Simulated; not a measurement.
# CH4AlBSi at 6 levels of theory: results, times and hardware

CH4AlBSi has 8 atoms, and is taken here as neutral and with spin multiplicity 1. A run at the CCSD(T)/def2-TZVPP level (202 basis functions) finished in 47 s, on 2 threads of an Arm Neoverse V2.

Neighbour distances include: Si–C 1.68 Å, Al–C 1.76 Å, Al–B 2.08 Å, Si–H 1.49 Å. Single points, computed with an electronic-structure code. Settings: def2-TZVPP (202 functions). Each run used 2 threads of an Arm Neoverse V2.

| Method | Energy (hartree) | Correlation energy (hartree) | HOMO–LUMO gap (eV) | Wall time | Notes |
| --- | --- | --- | --- | --- | --- |
| PBE-D4 | −596.78096 | – | – | 2.2 s |  |
| r²SCAN-D4 | −597.06075 | – | – | 4.7 s |  |
| B3LYP-D4 | −597.22162 | – | – | 2.5 s |  |
| PBE0-D4 | −596.83214 | – | 2.51 | 2.6 s |  |
| ωB97M-V | −597.07626 | – | – | 9.0 s |  |
| CCSD(T) | −596.11000 | −0.51031 | – | 47 s | 12 frozen orbitals |

With matching settings and hardware, r²SCAN-D4 took about 2.1 times as long as PBE-D4, ωB97M-V about 4.1 times and CCSD(T) about 21 times.

The CCSD(T) run was launched with `dft run in.yaml --threads 2 --pin off --events-out ev --progress --plain --max-ram 4352MiB`.

Times are wall-clock times, each measured once on a shared host, where other jobs can slow it. The times of the program are those of a development build of December 2026. Unless noted, its times include a search for a lower state from other starts. The results hold for the settings shown, and need not be converged.
